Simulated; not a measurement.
# What PBE and CCSD(T) cost for CH2BClOS

CH2BClOS (SMILES O=CB(S)Cl) has 7 atoms, and is taken here as neutral and with spin multiplicity 1. A run at the CCSD(T)/def2-TZVPP level (205 basis functions) took 2.0 min, on 2 threads of an Arm Neoverse V1. Every run below took under five minutes.

Neighbour distances include: B–Cl 1.73 Å, B–S 1.78 Å, C–O 1.20 Å, B–C 1.60 Å. Single points, run with an electronic-structure code. Each run used 2 threads of an Arm Neoverse V1.

| Method | Basis | Energy (hartree) | Correlation energy (hartree) | HOMO–LUMO gap (eV) | Dipole (D) | Wall time | Notes |
| --- | --- | --- | --- | --- | --- | --- | --- |
| LDA | def2-TZVPP (205 functions) | −993.88040 | – | 2.05 | – | 1.8 s |  |
| revPBE-D4 | def2-TZVPP (205 functions) | −997.73101 | – | 2.21 | – | 3.0 s |  |
| B97M-V | def2-TZVPP (205 functions) | −997.67701 | – | 2.87 | – | 14 s |  |
| r²SCAN-D4 | def2-TZVPP (205 functions) | −997.77454 | – | 2.60 | 2.75 | 8.0 s | also forces |
| HSE06-D4 | def2-TZVPP (205 functions) | −997.43671 | – | 3.90 | – | 4.8 s |  |
| LC-ωPBE | def2-TZVPP (205 functions) | −997.56374 | – | 9.74 | – | 3.8 s |  |
| PBE0-D4 | def2-TZVPP (205 functions) | −997.45910 | – | 4.69 | – | 4.5 s |  |
| B2PLYP | def2-TZVPP (205 functions) | −997.54392 | – | – | – | 7.5 s | 13 frozen orbitals |
| MP2 | def2-QZVPP (371 functions) | −996.68160 | −0.91172 | – | – | 27 s | 13 frozen orbitals |
| RPA@PBE | def2-TZVPP (205 functions) | −997.04255 | −1.36423 | – | – | 7.0 s | 13 frozen orbitals |
| CCSD(T) | def2-TZVPP (205 functions) | −996.66401 | −0.92377 | – | – | 2.0 min | 13 frozen orbitals |

At the same numerical settings on the same kind of machine, B2PLYP/def2-TZVPP took about 4.2 times as long as LDA/def2-TZVPP, RPA@PBE/def2-TZVPP about 3.9 times and CCSD(T)/def2-TZVPP about 67 times. No ratio to LDA/def2-TZVPP is drawn for r²SCAN-D4/def2-TZVPP or MP2/def2-QZVPP, since the runs differ in settings.

Neighbour distances at the start include: B–Cl 1.83 Å, B–S 1.97 Å, C–O 1.15 Å, B–C 1.56 Å. Geometry optimisations, run with an electronic-structure code.

| Method | Basis | Energy (hartree) | Dipole (D) | Wall time | Hardware | Notes |
| --- | --- | --- | --- | --- | --- | --- |
| PBE-D4 | def2-SVP (88 functions) | −996.93434 | 2.49 | 49 s | 2 threads, Arm Neoverse V1 |  |
| r²SCAN | def2-SVP (88 functions) | −997.32001 | 2.94 | 42 s | 2 threads, Arm Neoverse V1 |  |
| B3LYP-D4 | STO-3G (35 functions) | −986.57545 | 3.62 | 21 s | 1 thread, Intel Xeon 6975P-C (Granite Rapids) | no search from other starts |

No ratio to PBE-D4/def2-SVP is drawn for r²SCAN/def2-SVP or B3LYP-D4/STO-3G, since the runs differ in hardware or settings.

The CCSD(T)/def2-TZVPP run was launched with `dft run in.yaml --threads 2 --pin off --events-out ev --progress --plain --max-ram 4352MiB`.

Each time is the wall time of a single run on a host shared with other jobs, which makes it rough. The program was a development build of December 2026, and later builds may differ in speed. Unless noted, its times include a search for a lower state from other starts. The results hold for the settings shown, and need not be converged.
